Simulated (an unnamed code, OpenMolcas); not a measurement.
# What B3LYP cost for SO3

SO3 (SMILES O=S(=O)=O) has 4 atoms, and is taken here as neutral and with spin multiplicity 3, which need not be its ground state. A run at the B3LYP-D4/def2-TZVP level (130 basis functions) finished in 3.7 s in the unnamed code, on 4 threads of an Intel Xeon Platinum 8488C (Sapphire Rapids).

Neighbour distances: S–O 1.43 Å. Single point with forces, run with the unnamed code. Settings: def2-TZVP (130 functions); unrestricted. B3LYP-D4 took 3.7 s on 4 threads of an Intel Xeon Platinum 8488C (Sapphire Rapids). Result: energy −623.77514 hartree.

Another geometry was used too. Neighbour distances: S–O 1.42 Å. Single point, run with OpenMolcas 26.06. Settings: ANO-RCC-VTZP (124 functions); unrestricted; DKH2; KT2. Result: energy −631.39584 hartree.

The B3LYP-D4/def2-TZVP run was launched with `dft run input.yaml --threads 4 --pin off --max-ram 11264MiB --backend cpu --events-out ev --progress --plain --runs-dir out`.

Each time is the wall time of a single run on a shared host, where other jobs can slow it. The times of the unnamed code are those of a development build of December 2026. Unless noted, its times include a search for a lower state from other starts. Results belong to these settings; their convergence is not shown here.
